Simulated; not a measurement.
# How long does CCSD(T) take for C2H4OS?

C2H4OS has 8 atoms, and is taken here as neutral and with spin multiplicity 1. A run at the CCSD(T)/def2-TZVPP level (191 basis functions) took 45 s, on 2 threads of an Arm Neoverse V2.

Neighbour distances include: S–O 1.72 Å, C–S 1.77 Å, C–O 1.39 Å, C–C 1.49 Å. Single points, run with an electronic-structure code. Settings: def2-TZVPP (191 functions). Hardware for each run: 2 threads of an Arm Neoverse V2.

| Method | Energy (hartree) | Correlation energy (hartree) | HOMO–LUMO gap (eV) | Wall time | Notes |
| --- | --- | --- | --- | --- | --- |
| PBE-D4 | −551.70829 | – | – | 1.6 s |  |
| r²SCAN-D4 | −551.94161 | – | – | 3.5 s |  |
| B3LYP-D4 | −552.07966 | – | – | 2.4 s |  |
| PBE0-D4 | −551.74306 | – | 5.14 | 2.0 s |  |
| ωB97M-V | −551.97038 | – | – | 7.0 s |  |
| CCSD(T) | −551.27788 | −0.81514 | – | 45 s | 8 frozen orbitals |

At the same numerical settings on the same kind of machine, r²SCAN-D4 took about 2.1 times as long as PBE-D4, ωB97M-V about 4.2 times and CCSD(T) about 27 times.

The CCSD(T) run was launched with `dft run in.yaml --threads 2 --pin off --events-out ev --progress --plain --max-ram 4352MiB`.

Each time is the wall time of a single run on a host shared with other jobs, which makes it rough. The times of the program are those of a development build of December 2026. Unless noted, its times include a search for a lower state from other starts. The results hold for the settings shown, and need not be converged.
